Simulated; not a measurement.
# CH3GeLiSn: results and run times by method

CH3GeLiSn has 7 atoms, and is taken here as neutral and with spin multiplicity 1. A run at the r²SCAN-D4/def2-SVP level (96 basis functions) took 2.2 s, on 2 threads of an Arm Neoverse V1.

Neighbour distances include: Sn–Ge 2.65 Å, Sn–C 2.23 Å, Ge–C 2.02 Å, Li–Ge 2.62 Å. Single points, computed with an electronic-structure code. Each one ran with 2 threads of an Arm Neoverse V1.
- r²SCAN-D4 (def2-SVP, 96 functions; no search from other starts; core potential): 2.2 s; energy −2338.40217 hartree
- HF (STO-3G, 58 functions): 1.4 s; energy −8061.41732 hartree

No cost ratio is given, since the runs differ in settings.

The r²SCAN-D4/def2-SVP run was launched with `dft run input.yaml --threads 2 --pin off --max-ram 4350MiB --events-out events.jsonl --progress --plain --runs-dir runs`.

Each time is the wall time of a single run on a shared host, where other jobs can slow it. The times of the program are those of a development build of December 2026. Unless noted, its times include a search for a lower state from other starts. Results belong to these settings; their convergence is not shown here.
